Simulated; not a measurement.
# W2Te4 at 6 levels of theory: results, times and hardware

W2Te4 has 6 atoms, and is taken here as neutral and with spin multiplicity 5, which need not be its ground state. A run at the MP2/def2-TZVP level (280 basis functions) took 69 s, on 4 threads of an Arm Neoverse V1, building on an earlier run. Every run below took under five minutes.

Neighbour distances: W–W 2.42 Å, W–Te 2.57 to 2.68 Å. Single points, run with an electronic-structure code. Settings: def2-TZVP (280 functions); unrestricted; no search from other starts; core potential; started from an earlier run. Each one ran with 4 threads of an Arm Neoverse V1.

| Method | Energy (hartree) | Correlation energy (hartree) | Wall time | Notes |
| --- | --- | --- | --- | --- |
| PBE-D4 | −1206.56198 | – | 18 s |  |
| r²SCAN-D4 | −1206.96635 | – | 41 s |  |
| B3LYP-D4 | −1206.86474 | – | 43 s |  |
| PBE0-D4 | −1206.49427 | – | 48 s |  |
| r²SCAN0-D4 | −1206.71584 | – | 79 s |  |
| MP2 | −1203.55141 | −2.66105 | 69 s | 16 frozen orbitals |

No ratio to PBE-D4 is drawn for the higher levels, because of a start from an earlier run. ⟨S²⟩ of the unrestricted determinant reaches 6.46, against 6.00 for a pure spin state.

The MP2 run was launched with `dft run in.yaml --threads 4 --pin off --events-out ev --progress --plain --max-ram 4787MiB`.

Each time is the wall time of a single run on a shared host, where other jobs can slow it. The times of the program are those of a development build of December 2026. The results hold for the settings shown, and need not be converged.
